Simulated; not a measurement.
What HF and r²SCAN cost for C3H7LiZn

C3H7LiZn has 12 atoms, and is taken here as neutral and with spin multiplicity 1. A run at the r²SCAN-D4/def2-SVP level (117 basis functions) took 2.7 s, on 2 threads of an Intel Xeon at 2.7 GHz. Every run below took under ten seconds.

Neighbour distances include: Zn–C 1.98 Å, Li–Zn 2.60 Å, C–C 1.33 to 1.47 Å, Li–C 2.17 to 2.30 Å. Single points, run with an electronic-structure code. Each one ran with 2 threads of an Intel Xeon at 2.7 GHz.

Method     Basis                     Energy (hartree)  Wall time  Notes
r²SCAN-D4  def2-SVP (117 functions)  −1904.89614       2.7 s      no search from other starts
HF         STO-3G (45 functions)     −1880.73709       1.3 s

No cost ratio is given, since the runs differ in settings.

The r²SCAN-D4/def2-SVP run was launched with:
    dft run input.yaml --threads 2 --pin off --max-ram 4350MiB --events-out events.jsonl --progress --plain --runs-dir runs

Times are wall-clock times, each measured once on a host shared with other jobs, which makes it rough. The program was a development build of December 2026, and later builds may differ in speed. Unless noted, its times include a search for a lower state from other starts. The results hold for the settings shown, and need not be converged.
